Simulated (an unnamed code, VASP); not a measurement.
# Cd48HSe48 at 2 levels of theory: results, times and hardware

The system is a supercell of composition Cd48HSe48 with a charge of +1 per cell. A run at the HSE06 level (97 atoms, 1×1×1 shifted k mesh) took 4.5 min in the unnamed code, on one NVIDIA GB300 GPU and 8 threads of an Arm Neoverse V2.

Cell: 97 atoms, edges of 12.907, 14.903 and 14.042 Å, angles of 90°, 27.84 Å³ per atom. Single point with forces, populations and analysis of states, run with the unnamed code. Settings: plane waves to 420 eV with PAW; a 1×1×1 shifted k mesh; no spin polarisation; symmetry off. HSE06 took 4.5 min on one NVIDIA GB300 GPU and 8 threads of an Arm Neoverse V2. Result: gap 2.56 eV, largest force 0.365 eV/Å.

The cell is the same as above. Single point with forces and stress, run with VASP 6.6.1. Settings: plane waves to 400 eV with PAW (Cd, H, Se); a 1×1×1 shifted k mesh; no spin polarisation; symmetry off; PBEsol with 4 MPI ranks on an Intel Xeon Platinum 8259CL (Cascade Lake). Result: largest force 0.092 eV/Å.

The HSE06 run was launched with `dft run in.yaml --threads 8 --pin off --max-ram 118750MiB --runs-dir r --events-out ev --progress --plain --backend cuda --devices 0,`.

Times are wall-clock times, each measured once on a shared host, where other jobs can slow it. Other jobs may have used the GPU too. The times of the unnamed code are those of a development build of December 2026. Gaps lie between the cell's highest filled and lowest empty level on the k mesh. Results belong to these settings; their convergence is not shown here.
